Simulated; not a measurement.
# How long does r²SCAN take for Be6S6?

The system is a slab of composition Be6S6. A relaxation of the atoms at the r²SCAN level (12 atoms, 8×6×1 k mesh) finished in 1.9 min, on 4 threads of an AMD EPYC 7R43 (Zen 3). Every run below took under five minutes.

Starting cell: 12 atoms, edges of 3.442, 4.868 and 22.606 Å, angles of 90°. Relaxation of the atoms, run with an electronic-structure code. Settings: plane waves to 500 eV with PAW (an earlier set); an 8×6×1 k mesh; no spin polarisation. r²SCAN took 1.9 min on 4 threads of an AMD EPYC 7R43 (Zen 3). Result: gap 3.43 eV.

Another structure of this composition, at the start: 12 atoms, edges of 3.448, 4.876 and 22.619 Å, angles of 90°. Relaxation of the atoms, run with an electronic-structure code. Further output: fields on a grid. Settings: plane waves to 420 eV with PAW (an earlier set); an 8×6×1 k mesh; no spin polarisation. PBE took 25 s on 4 threads of an Intel Xeon 6975P-C (Granite Rapids). Result: gap 2.93 eV.

The r²SCAN run was launched with `dft run input.yaml --threads 4 --pin off --max-ram 12288MiB --backend cpu --events-out ev --progress --plain --runs-dir out`.

Each time is the wall time of a single run on a shared host, where other jobs can slow it. The times of the program are those of a development build of December 2026. Gaps lie between the cell's highest filled and lowest empty level on the k mesh. Results belong to these settings; their convergence is not shown here.
